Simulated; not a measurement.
# The cost of calculations on C2H4Ca

C2H4Ca has 7 atoms, and is taken here as neutral and with spin multiplicity 1. A run at the r²SCAN-D4/def2-SVP level (72 basis functions) took 1.9 s, on 1 thread of an Intel Xeon Platinum 8375C (Ice Lake). Every run below took under ten seconds.

Neighbour distances: Ca–C 2.71 to 2.98 Å, C–C 1.31 Å, Ca–H 1.78 to 1.91 Å, C–H 1.08 to 1.17 Å. Single points, computed with an electronic-structure code. Each one ran with 1 thread of an Intel Xeon Platinum 8375C (Ice Lake).

| Method | Basis | Energy (hartree) | Wall time | Notes |
| --- | --- | --- | --- | --- |
| r²SCAN-D4 | def2-SVP (72 functions) | −755.80501 | 1.9 s | no search from other starts |
| HF | STO-3G (27 functions) | −746.78438 | 0.16 s |  |

No cost ratio is given, since the runs differ in settings.

The r²SCAN-D4/def2-SVP run was launched with `dft run input.yaml --threads 1 --pin off --max-ram 2610MiB --events-out events.jsonl --progress --plain --runs-dir runs`.

Times are wall-clock times, each measured once on a shared host, where other jobs can slow it. The program was a development build of December 2026, and later builds may differ in speed. Unless noted, its times include a search for a lower state from other starts. Results belong to these settings; their convergence is not shown here.
